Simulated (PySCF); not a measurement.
# The cost of calculations on C6H10GaNS

C6H10GaNS (SMILES CSc1cc[n+]([GaH3-])cc1) has 19 atoms, and is taken here as neutral and with spin multiplicity 1. An NMR calculation at the B3LYP/pcSseg-1 level (234 basis functions) finished in 54 s in PySCF, on 1 thread of an Arm Neoverse V1.

Neighbour distances include: Ga–N 2.13 Å, C–S 1.78 to 1.81 Å, C–N 1.34 Å, C–C 1.39 to 1.40 Å. NMR calculations, run with PySCF 2.14.0 (with in-house routines). Settings: pcSseg-1 (234 functions); density fitting. Each one ran with 1 thread of an Arm Neoverse V1.
- B3LYP: 54 s; mean C shielding 49.0 ppm, mean H shielding 26.01 ppm, HOMO–LUMO gap 4.63 eV
- PBE0 (continuum solvent, tetrahydrofuran): 59 s; mean C shielding 54.4 ppm, mean H shielding 25.84 ppm, HOMO–LUMO gap 5.11 eV

No cost ratio is given, since the runs differ in settings.

Times are wall-clock times, each measured once on a host shared with other jobs, which makes it rough. Results belong to these settings; their convergence is not shown here.
